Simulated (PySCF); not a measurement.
# CH3NOSnZn at 4 levels of theory: results, times and hardware

CH3NOSnZn has 8 atoms, and is taken here as neutral and with spin multiplicity 1. A run at the PBE0/def2-SVP level (114 basis functions) took 65 s in PySCF, on 1 thread of an Intel Xeon at 2.7 GHz. Every run below took under five minutes.

Neighbour distances include: Zn–Sn 2.92 Å, Sn–O 2.12 Å, Zn–C 2.32 Å, C–N 1.18 Å. Single points with forces, computed with PySCF 2.14.0. Hardware for each run: 1 thread of an Intel Xeon at 2.7 GHz.

| Method | Basis | Energy (hartree) | HOMO–LUMO gap (eV) | Dipole (D) | Wall time | Notes |
| --- | --- | --- | --- | --- | --- | --- |
| PBE | def2-SVP (114 functions) | −2162.64320 | 1.64 | 3.49 | 76 s | core potential |
| HF | def2-SVP (114 functions) | −2159.58515 | 6.52 | 3.70 | 21 s | core potential |
| B3LYP | STO-3G (63 functions) | −7891.27731 | 1.47 | 2.83 | 4.2 min |  |
| PBE0 | def2-SVP (114 functions) | −2162.66300 | 2.92 | 3.48 | 65 s | core potential |

At the same numerical settings on the same kind of machine, PBE0/def2-SVP took about 0.86 times as long as PBE/def2-SVP. A ratio under one can come from fewer iterations or a quieter host. No ratio to PBE/def2-SVP is drawn for B3LYP/STO-3G, since the runs differ in settings.

The PBE0/def2-SVP run was launched with `OMP_NUM_THREADS=1 python input.py`.

Each time is the wall time of a single run on a shared host, where other jobs can slow it. Results belong to these settings; their convergence is not shown here.
